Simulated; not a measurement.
# The cost of calculations on SiPH6F

SiPH6F has 9 atoms, and is taken here as neutral and with spin multiplicity 1. A geometry optimisation at the PBE0/def2-SVP level (80 basis functions) finished in 42 s, on 1 thread of an Arm Neoverse N1. Every run below took under a minute.

Neighbour distances at the start: Si–P 2.21 Å, P–H 1.43 Å, Si–H 1.49 to 1.50 Å, F–H 0.92 Å. No bond of normal length joins SiPH5 and HF, which come within 2.62 Å. Geometry optimisation, run with an electronic-structure code. Settings: def2-SVP (80 functions). PBE0 took 42 s on 1 thread of an Arm Neoverse N1. Result: energy −733.65119 hartree, dipole 2.52 D.

Neighbour distances at the start: Si–P 2.21 Å, P–H 1.44 Å, Si–H 1.50 to 1.51 Å, F–H 0.93 Å. No bond of normal length joins SiPH5 and HF, which come within 2.61 Å. Geometry optimisation, run with an electronic-structure code. Settings: def2-SVP (80 functions). PBE-D4 took 22 s on 1 thread of an Arm Neoverse V2. Result: energy −733.58787 hartree, dipole 2.38 D.

The PBE0 run was launched with `dft run input.yaml --threads 1 --pin off --max-ram 2048MiB --backend cpu --events-out ev --progress --plain --runs-dir out`.

Each time is the wall time of a single run on a host shared with other jobs, which makes it rough. The times of the program are those of a development build of December 2026. Unless noted, its times include a search for a lower state from other starts. Results belong to these settings; their convergence is not shown here.
